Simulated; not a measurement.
# CuZn16S16: results and run times by method

The system is a supercell of composition CuZn16S16 with a charge of −1 per cell. A run at the HSE06 level (33 atoms, 1×1×1 shifted k mesh) took 28 s, on 8 threads of an Intel Xeon 6975P-C (Granite Rapids), building on an earlier run.

Cell: 33 atoms, edges of 9.429 Å, angles of 109.5°, 19.55 Å³ per atom. Single points with forces, run with an electronic-structure code. Settings: a 1×1×1 shifted k mesh; no spin polarisation. Hardware for each run: 8 threads of an Intel Xeon 6975P-C (Granite Rapids).

| Method | Basis | Gap (eV) | Largest force (eV/Å) | Wall time | Notes |
| --- | --- | --- | --- | --- | --- |
| PBE | PAW (an earlier set), 550 eV | 1.31 | 0.023 | 4.4 s |  |
| r²SCAN | PAW (an earlier set), 500 eV | 1.59 | 0.222 | 6.4 s |  |
| HSE06 | PAW (an earlier set), 420 eV | – | 0.126 | 28 s | started from an earlier run; also populations and analysis of states |

No ratio to PBE is drawn for r²SCAN or HSE06, since the runs differ in settings. At one k point in this cell, the results of HSE06 may be off.

The HSE06 run was launched with `dft run input.yaml --threads 8 --pin off --max-ram 19783MiB --backend cpu --events-out ev --progress --plain --runs-dir out`.

Each time is the wall time of a single run on a shared host, where other jobs can slow it. The times of the program are those of a development build of December 2026. Gaps lie between the cell's highest filled and lowest empty level on the k mesh. The 1×1×1 mesh is coarse, and a denser one would cost more. Results belong to these settings; their convergence is not shown here.
